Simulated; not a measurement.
# How long does r²SCAN take for C3H6BO?

C3H6BO has 11 atoms, and is taken here with a charge of +1 and with spin multiplicity 1. A run at the r²SCAN-D4/def2-SVP level (100 basis functions) finished in 4.5 s, on 2 threads of an Intel Xeon at 2.5 GHz (Skylake/Cascade Lake).

Neighbour distances include: C–O 1.30 Å, C–C 1.37 Å, B–C 1.44 Å, O–H 0.97 Å. No bond of normal length joins CH3 and C2H3BO, which come within 4.62 Å. Single points, run with an electronic-structure code. Each run used 2 threads of an Intel Xeon at 2.5 GHz (Skylake/Cascade Lake).

| Method | Basis | Energy (hartree) | Wall time | Notes |
| --- | --- | --- | --- | --- |
| r²SCAN-D4 | def2-SVP (100 functions) | −217.18084 | 4.5 s | no search from other starts |
| HF | STO-3G (31 functions) | −213.32814 | 0.93 s |  |

No cost ratio is given, since the runs differ in settings.

The r²SCAN-D4/def2-SVP run was launched with `dft run input.yaml --threads 2 --pin off --max-ram 4350MiB --events-out events.jsonl --progress --plain --runs-dir runs`.

Times are wall-clock times, each measured once on a shared host, where other jobs can slow it. The program was a development build of December 2026, and later builds may differ in speed. Unless noted, its times include a search for a lower state from other starts. The results hold for the settings shown, and need not be converged.
